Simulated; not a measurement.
# CH9BN2Si: results and run times by method

CH9BN2Si (SMILES CNB[SiH2]N) has 14 atoms, and is taken here as neutral and with spin multiplicity 1. A run at the CCSD(T)/def2-TZVPP level (292 basis functions) needed 4.7 min, on 4 threads of an Arm Neoverse V1. Every run below took under five minutes.

Neighbour distances include: Si–N 1.73 Å, B–Si 2.01 Å, C–N 1.45 Å, B–N 1.38 Å. Single points, computed with an electronic-structure code. Each one ran with 4 threads of an Arm Neoverse V1.

| Method | Basis | Energy (hartree) | Correlation energy (hartree) | HOMO–LUMO gap (eV) | Dipole (D) | Wall time | Notes |
| --- | --- | --- | --- | --- | --- | --- | --- |
| LDA | def2-TZVPP (292 functions) | −464.73542 | – | 3.98 | – | 1.6 s |  |
| BLYP-D4 | def2-TZVPP (292 functions) | −467.43288 | – | 4.13 | – | 2.6 s |  |
| B97M-V | def2-TZVPP (292 functions) | −467.41594 | – | 4.64 | – | 12 s |  |
| r²SCAN-D4 | def2-TZVPP (292 functions) | −467.36503 | – | 4.64 | 2.31 | 5.5 s | also forces |
| BHLYP-D4 | def2-TZVPP (292 functions) | −467.40700 | – | 8.63 | – | 3.7 s |  |
| HSE06-D4 | def2-TZVPP (292 functions) | −467.14863 | – | 5.59 | – | 3.7 s |  |
| PBE0-D4 | def2-TZVPP (292 functions) | −467.16639 | – | 6.37 | – | 3.4 s |  |
| B2PLYP | def2-TZVPP (292 functions) | −467.22168 | – | – | – | 7.0 s | 9 frozen orbitals |
| MP2 | def2-QZVPP (568 functions) | −466.66391 | −0.88850 | – | – | 34 s | 9 frozen orbitals |
| RPA@PBE | def2-TZVPP (292 functions) | −467.12010 | −1.41894 | – | – | 8.0 s | 9 frozen orbitals |
| CCSD(T) | def2-TZVPP (292 functions) | −466.67807 | −0.92064 | – | – | 4.7 min | 9 frozen orbitals |

With matching settings and hardware, B2PLYP/def2-TZVPP took about 4.5 times as long as LDA/def2-TZVPP, RPA@PBE/def2-TZVPP about 5.2 times and CCSD(T)/def2-TZVPP about 180 times. No ratio to LDA/def2-TZVPP is drawn for r²SCAN-D4/def2-TZVPP or MP2/def2-QZVPP, since the runs differ in settings.

The CCSD(T)/def2-TZVPP run was launched with `dft run in.yaml --threads 4 --pin off --events-out ev --progress --plain --max-ram 10444MiB`.

Times are wall-clock times, each measured once on a shared host, where other jobs can slow it. The program was a development build of December 2026, and later builds may differ in speed. Unless noted, its times include a search for a lower state from other starts. The results hold for the settings shown, and need not be converged.
